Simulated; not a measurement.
# AgCdF3: results and run times by method

The system is a crystal of composition AgCdF3. A run at the r²SCAN level (5 atoms, 6×6×6 k mesh) needed 52 s, on 1 thread of an Arm Neoverse V2, building on an earlier run. Every run below took under a minute.

Cell: 5 atoms, space group Cm, edges of 4.478, 4.478 and 4.413 Å, angles of 92.2°, 92.2° and 94.2°, 17.62 Å³ per atom. Single points with analysis of states, run with an electronic-structure code. Settings: a 6×6×6 k mesh; no spin polarisation; started from an earlier run. Each one ran with 1 thread of an Arm Neoverse V2.

| Method | Basis | Gap (eV) | Wall time |
| --- | --- | --- | --- |
| PBE | PAW, 420 eV | 1.32 | 21 s |
| r²SCAN | PAW, 500 eV | 1.80 | 52 s |

No cost ratio is given, since the runs differ in settings.

The r²SCAN run was launched with `dft run input.yaml --threads 1 --pin off --max-ram 2560MiB --backend cpu --events-out ev --progress --plain --runs-dir out`.

Times are wall-clock times, each measured once on a host shared with other jobs, which makes it rough. The program was a development build of December 2026, and later builds may differ in speed. Gaps are read on the k mesh, which can miss the band edges. The results hold for the settings shown, and need not be converged.
